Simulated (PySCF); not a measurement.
# The cost of calculations on C5H8O

C5H8O (SMILES CC=CCC=O) has 14 atoms, and is taken here as neutral and with spin multiplicity 1. A TDDFT calculation at the PBE0/def2-SVPD level (187 basis functions) finished in 21 s in PySCF, on 1 thread of an Arm Neoverse V2. Every run below took under a minute.

Neighbour distances: C–O 1.20 Å, C–C 1.32 to 1.51 Å, C–H 1.08 to 1.11 Å. TDDFT calculations with polarisability, computed with PySCF 2.14.0 (with in-house routines). Settings: density fitting. Each run used 1 thread of an Arm Neoverse V2.

| Method | Basis | Lowest singlet excitation (eV) | HOMO–LUMO gap (eV) | Wall time | Notes |
| --- | --- | --- | --- | --- | --- |
| PBE0 | def2-SVPD (187 functions) | 4.25 | 6.26 | 21 s | 6 singlets and 2 triplets |
| X3LYP | IGLO-II (180 functions) | 4.26 | 6.02 | 13 s | 1 singlet |

No cost ratio is given, since the runs differ in settings.

Times are wall-clock times, each measured once on a shared host, where other jobs can slow it. Results belong to these settings; their convergence is not shown here.
